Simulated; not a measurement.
# GaP at 2 levels of theory: results, times and hardware

The system is a periodic cell of composition GaP. A run at the r²SCAN level (64 atoms, 1×1×1 k mesh) finished in 39 s, on 7 threads of an Arm Neoverse V2. Every run below took under a minute.

Cell: 64 atoms, space group P1, edges of 10.877, 10.877 and 10.823 Å, angles of 90°, 20.01 Å³ per atom. Single points with forces, populations and analysis of states, computed with an electronic-structure code. Settings: a 1×1×1 k mesh; no spin polarisation. Hardware for each run: 7 threads of an Arm Neoverse V2.

| Method | Basis | Gap (eV) | Largest force (eV/Å) | Wall time |
| --- | --- | --- | --- | --- |
| PBE | PAW, 420 eV | 0.54 | 18.339 | 20 s |
| r²SCAN | PAW, 500 eV | 0.74 | 18.444 | 39 s |

No ratio is drawn from the two times, since the runs differ in settings. The forces show that the atoms are well away from equilibrium.

Each time is the wall time of a single run on a host shared with other jobs, which makes it rough. The program was a development build of December 2026, and later builds may differ in speed. Gaps are read on the k mesh, which can miss the band edges. Results belong to these settings; their convergence is not shown here.
